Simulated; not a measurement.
# CH3F2InS at 2 levels of theory: results, times and hardware

CH3F2InS (SMILES [F][In]([F])[CH2]S) has 8 atoms, and is taken here as neutral and with spin multiplicity 1. A run at the r²SCAN-D4/def2-SVP level (101 basis functions) took 1.8 s, on 2 threads of an Arm Neoverse V2. Every run below took under ten seconds.

Neighbour distances include: In–F 2.05 to 2.07 Å, In–C 2.45 Å, C–S 1.72 Å, S–H 1.33 Å. Single points, computed with an electronic-structure code. Each run used 2 threads of an Arm Neoverse V2.
- r²SCAN-D4 (def2-SVP, 101 functions; no search from other starts; core potential): 1.8 s; energy −827.56357 hartree, HOMO–LUMO gap 2.56 eV
- HF (STO-3G, 54 functions): 0.46 s; energy −6311.20902 hartree

No ratio is drawn from the two times, since the runs differ in settings.

The r²SCAN-D4/def2-SVP run was launched with `dft run input.yaml --threads 2 --pin off --max-ram 5220MiB --events-out events.jsonl --progress --plain --runs-dir runs`.

Each time is the wall time of a single run on a host shared with other jobs, which makes it rough. The program was a development build of December 2026, and later builds may differ in speed. Unless noted, its times include a search for a lower state from other starts. Results belong to these settings; their convergence is not shown here.
